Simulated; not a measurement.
# VAl4: results and run times by method

VAl4 has 5 atoms, and is taken here with a charge of +1 and with spin multiplicity 1. A run at the MP2/def2-TZVP level (193 basis functions) finished in 19 s, on 4 threads of an AMD EPYC 9B14, building on an earlier run. Every run below took under a minute.

Neighbour distances: V–Al 2.57 Å, Al–Al 2.62 Å. No bond of normal length joins VAl3 and Al, which come within 3.15 Å. Single points, run with an electronic-structure code. Settings: def2-TZVP (193 functions); no search from other starts; started from an earlier run. Each one ran with 4 threads of an AMD EPYC 9B14.
- PBE-D4 (also forces): 7.0 s; energy −1912.65628 hartree, HOMO–LUMO gap 0.06 eV
- r²SCAN-D4: 25 s; energy −1913.23474 hartree, HOMO–LUMO gap 0.41 eV
- PBE0-D4: 36 s; energy −1912.70412 hartree, HOMO–LUMO gap 1.93 eV
- r²SCAN0-D4: 13 s; energy −1913.15166 hartree, HOMO–LUMO gap 1.96 eV
- PBE-QIDH (25 frozen orbitals): 9.5 s; energy −1912.16439 hartree
- MP2 (25 frozen orbitals): 19 s; energy −1910.78735 hartree, correlation energy −0.65174 hartree

No ratio to PBE-D4 is drawn for the higher levels, since the runs differ in settings.

The MP2 run was launched with `dft run in.yaml --threads 4 --pin off --events-out ev --progress --plain --max-ram 4787MiB`.

Each time is the wall time of a single run on a host shared with other jobs, which makes it rough. The times of the program are those of a development build of December 2026. The results hold for the settings shown, and need not be converged.
